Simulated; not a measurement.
# CH5FSSi: results and run times by method

CH5FSSi (SMILES FC([SiH3])S) has 9 atoms, and is taken here as neutral and with spin multiplicity 1. A run at the CCSD(T)/def2-TZVPP level (216 basis functions) finished in 95 s, on 2 threads of an Arm Neoverse V1. Every run below took under five minutes.

Neighbour distances include: C–S 1.79 Å, Si–C 1.90 Å, C–F 1.39 Å, S–H 1.34 Å. Single points, run with an electronic-structure code. Hardware for each run: 2 threads of an Arm Neoverse V1.

| Method | Basis | Energy (hartree) | Correlation energy (hartree) | HOMO–LUMO gap (eV) | Dipole (D) | Wall time | Notes |
| --- | --- | --- | --- | --- | --- | --- | --- |
| LDA | def2-TZVPP (216 functions) | −825.14502 | – | 5.16 | – | 1.6 s |  |
| revPBE-D4 | def2-TZVPP (216 functions) | −828.54508 | – | 5.29 | – | 2.5 s |  |
| B97M-V | def2-TZVPP (216 functions) | −828.49055 | – | 5.79 | – | 12 s |  |
| r²SCAN-D4 | def2-TZVPP (216 functions) | −828.58450 | – | 5.84 | 1.41 | 6.0 s | also forces |
| HSE06-D4 | def2-TZVPP (216 functions) | −828.28131 | – | 6.60 | – | 4.2 s |  |
| PBE0-D4 | def2-TZVPP (216 functions) | −828.30233 | – | 7.38 | – | 3.6 s |  |
| ωB97X-V | def2-TZVPP (216 functions) | −828.55405 | – | 11.80 | – | 11 s |  |
| PBE-QIDH | def2-TZVPP (216 functions) | −828.10765 | – | – | – | 7.5 s | 12 frozen orbitals |
| MP2 | def2-QZVPP (404 functions) | −827.55684 | −0.78690 | – | – | 23 s | 12 frozen orbitals |
| RPA@PBE | def2-TZVPP (216 functions) | −827.90821 | −1.22291 | – | – | 6.5 s | 12 frozen orbitals |
| CCSD(T) | def2-TZVPP (216 functions) | −827.54562 | −0.80239 | – | – | 95 s | 12 frozen orbitals |

At the same numerical settings on the same kind of machine, PBE-QIDH/def2-TZVPP took about 4.6 times as long as LDA/def2-TZVPP, RPA@PBE/def2-TZVPP about 3.9 times and CCSD(T)/def2-TZVPP about 58 times. No ratio to LDA/def2-TZVPP is drawn for r²SCAN-D4/def2-TZVPP or MP2/def2-QZVPP, since the runs differ in settings.

The CCSD(T)/def2-TZVPP run was launched with `dft run in.yaml --threads 2 --pin off --events-out ev --progress --plain --max-ram 4352MiB`.

Each time is the wall time of a single run on a host shared with other jobs, which makes it rough. The program was a development build of December 2026, and later builds may differ in speed. Unless noted, its times include a search for a lower state from other starts. The results hold for the settings shown, and need not be converged.
